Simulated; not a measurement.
# C32H26S2 at 2 levels of theory: results, times and hardware

C32H26S2 (SMILES SC=Cc1ccc(C=Cc2ccc(C=Cc3ccc(C=Cc4ccc(S)cc4)cc3)cc2)cc1) has 60 atoms, and is taken here as neutral and with spin multiplicity 3, which need not be its ground state. A run at the PBE0-D4/def2-SVP level (614 basis functions) took 11 s, on one NVIDIA H100 GPU and 2 threads of an AMD EPYC 7R13 (Zen 3). Every run below took under a minute.

Neighbour distances: C–S 1.76 to 1.77 Å, C–C 1.36 to 1.46 Å, S–H 1.36 Å, C–H 1.10 Å. Single points, run with an electronic-structure code. Settings: def2-SVP (614 functions); unrestricted; no search from other starts; density fitting. Each run used one NVIDIA H100 GPU and 2 threads of an AMD EPYC 7R13 (Zen 3).

| Method | Energy (hartree) | Wall time | Notes |
| --- | --- | --- | --- |
| PBE-D4 | −2028.39113 | 9.0 s | started from an earlier run |
| PBE0-D4 | −2028.54709 | 11 s |  |

No cost ratio is given, since the runs differ in settings.

The PBE0-D4 run was launched with `dft run in.yaml --threads 2 --pin off --events-out ev --progress --plain --max-ram 20480MiB --backend cuda --devices 0, --max-vram 18GiB`.

Times are wall-clock times, each measured once on a host shared with other jobs, which makes it rough. Other jobs may have used the GPU too. The times of the program are those of a development build of December 2026. Results belong to these settings; their convergence is not shown here.
